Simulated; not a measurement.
Timings for SnH3Se3F: HF and r²SCAN

SnH3Se3F (SMILES F[Se][SnH]([SeH])[SeH]) has 8 atoms, and is taken here as neutral and with spin multiplicity 1. A run at the r²SCAN-D4/def2-SVP level (151 basis functions) took 1.8 s, on 2 threads of an Intel Xeon 6975P-C (Granite Rapids).

Neighbour distances: Sn–Se 2.55 to 2.60 Å, Se–F 1.84 Å, Sn–H 1.75 Å, Se–H 1.44 Å. Single points, run with an electronic-structure code. Each one ran with 2 threads of an Intel Xeon 6975P-C (Granite Rapids).

Method     Basis                     Energy (hartree)  HOMO–LUMO gap (eV)  Wall time  Notes
r²SCAN-D4  def2-SVP (151 functions)  −7519.71924       2.52                1.8 s      no search from other starts; core potential
HF         STO-3G (89 functions)     −13183.85089      –                   1.8 s

No cost ratio is given, since the runs differ in settings.

The r²SCAN-D4/def2-SVP run was launched with:
    dft run input.yaml --threads 2 --pin off --max-ram 6090MiB --events-out events.jsonl --progress --plain --runs-dir runs

Times are wall-clock times, each measured once on a shared host, where other jobs can slow it. The program was a development build of December 2026, and later builds may differ in speed. Unless noted, its times include a search for a lower state from other starts. The results hold for the settings shown, and need not be converged.
